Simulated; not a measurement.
# Timings for AlSiH3SeF: r²SCAN, CCSD(T) and more

AlSiH3SeF (SMILES [F][Al]([SiH3])[Se]) has 7 atoms, and is taken here as neutral and with spin multiplicity 2. A run at the CCSD(T)/def2-SVP level (97 basis functions) finished in 26 s, on 2 threads of an Arm Neoverse V2. Every run below took under a minute.

Neighbour distances: Al–Se 2.33 Å, Al–Si 2.45 Å, Al–F 1.66 Å, Si–H 1.49 Å. Single points, run with an electronic-structure code. Settings: unrestricted. Each one ran with 2 threads of an Arm Neoverse V2.
- MP2 (def2-TZVPP, 205 functions; 20 frozen orbitals): 25 s; energy −3032.74272 hartree, correlation energy −0.68400 hartree
- CCSD(T) (def2-SVP, 97 functions; 20 frozen orbitals): 26 s; energy −3032.04239 hartree, correlation energy −0.59908 hartree

No ratio is drawn from the two times, since the runs differ in settings.

Another geometry was used too. Neighbour distances: Al–Se 2.23 Å, Al–Si 2.49 Å, Al–F 1.66 Å, Si–H 1.47 Å. Single point, run with an electronic-structure code. Settings: def2-SVP (97 functions); unrestricted; no search from other starts. r²SCAN-D4 took 2.9 s on 2 threads of an Arm Neoverse V2. Result: energy −3034.55930 hartree.

The CCSD(T)/def2-SVP run was launched with `dft run input.yaml --threads 2 --pin off --max-ram 4350MiB --events-out events.jsonl --progress --plain --runs-dir runs`.

Times are wall-clock times, each measured once on a host shared with other jobs, which makes it rough. The times of the program are those of a development build of December 2026. Unless noted, its times include a search for a lower state from other starts. The results hold for the settings shown, and need not be converged.
